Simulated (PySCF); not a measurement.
# C8H11AsO: results and run times by method

C8H11AsO (SMILES c1coc(C2CC[AsH]C2)c1) has 21 atoms, and is taken here as neutral and with spin multiplicity 1. An NMR calculation at the PBE0/pcSseg-1 level (249 basis functions) finished in 66 s in PySCF, on 1 thread of an Arm Neoverse V2.

Neighbour distances include: C–As 1.98 to 2.00 Å, C–O 1.35 Å, C–C 1.36 to 1.54 Å, As–H 1.53 Å. NMR calculations, run with PySCF 2.14.0 (with in-house routines). Settings: pcSseg-1 (249 functions); density fitting. Each run used 1 thread of an Arm Neoverse V2.

| Method | Mean C shielding (ppm) | Mean H shielding (ppm) | HOMO–LUMO gap (eV) | Wall time | Notes |
| --- | --- | --- | --- | --- | --- |
| PBE0 | 100.8 | 27.92 | 6.57 | 66 s | also field gradients and fields on a grid |
| mPW1PW91 | 99.8 | 27.98 | 6.57 | 53 s |  |

No ratio is drawn from the two times, since the runs differ in settings.

Each time is the wall time of a single run on a host shared with other jobs, which makes it rough. The results hold for the settings shown, and need not be converged.
